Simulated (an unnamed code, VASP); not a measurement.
# Timings for Ga6Sb6: r²SCAN

The system is an interface cell of composition Ga6Sb6. A relaxation of the atoms and part of the cell at the r²SCAN level (12 atoms, 9×9×2 k mesh) needed 57 s in the unnamed code, on 4 threads of an AMD EPYC 9R45 (Zen 5).

Starting cell: 12 atoms, edges of 4.337, 4.337 and 21.246 Å, angles of 90°, 90° and 120°. Relaxation of the atoms and part of the cell, computed with the unnamed code. Further output: fields on a grid. Settings: plane waves to 500 eV with PAW (an earlier set); a 9×9×2 k mesh; no spin polarisation. r²SCAN took 57 s on 4 threads of an AMD EPYC 9R45 (Zen 5). Result: gap 0.40 eV.

Another structure of this composition: 12 atoms, edges of 4.394, 4.394 and 21.565 Å, angles of 90°, 90° and 120°. Single point with forces and stress, computed with VASP 6.6.1. Settings: plane waves to 520 eV with PAW (Ga_d, Sb); a 12×12×2 k mesh; no spin polarisation; PBE. Result: no gap, largest force 0.014 eV/Å.

The r²SCAN run was launched with `dft run input.yaml --threads 4 --pin off --max-ram 10240MiB --backend cpu --events-out ev --progress --plain --runs-dir out`.

Each time is the wall time of a single run on a host shared with other jobs, which makes it rough. The times of the unnamed code are those of a development build of December 2026. Gaps lie between the cell's highest filled and lowest empty level on the k mesh. The results hold for the settings shown, and need not be converged.
